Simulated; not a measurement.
How long does HSE06 take for Zr8CO15?

The system is a supercell of composition Zr8CO15 with a charge of −2 per cell. A run at the HSE06 level (24 atoms, 1×1×1 shifted k mesh) finished in 8.4 s, on 8 threads of an Intel Xeon 6975P-C (Granite Rapids), building on an earlier run. Every run below took under ten seconds.

Cell: 24 atoms, edges of 7.511, 6.818 and 7.376 Å, angles of 63.8°, 65.7° and 61.7°, 12.02 Å³ per atom. Single points with forces, computed with an electronic-structure code. Settings: a 1×1×1 shifted k mesh; no spin polarisation. Each one ran with 8 threads of an Intel Xeon 6975P-C (Granite Rapids).

Method  Basis                         Gap (eV)  Largest force (eV/Å)  Wall time  Notes
PBE     PAW (an earlier set), 550 eV  2.44      0.019                 1.4 s
r²SCAN  PAW (an earlier set), 500 eV  2.71      0.099                 1.9 s
HSE06   PAW (an earlier set), 420 eV  3.49      0.207                 8.4 s      started from an earlier run; also populations and analysis of states

No ratio to PBE is drawn for r²SCAN or HSE06, since the runs differ in settings.

The HSE06 run was launched with:
    dft run input.yaml --threads 8 --pin off --max-ram 18841MiB --backend cpu --events-out ev --progress --plain --runs-dir out

Each time is the wall time of a single run on a shared host, where other jobs can slow it. The times of the program are those of a development build of December 2026. Gaps lie between the cell's highest filled and lowest empty level on the k mesh. The 1×1×1 mesh is coarse, and a denser one would cost more. The results hold for the settings shown, and need not be converged.
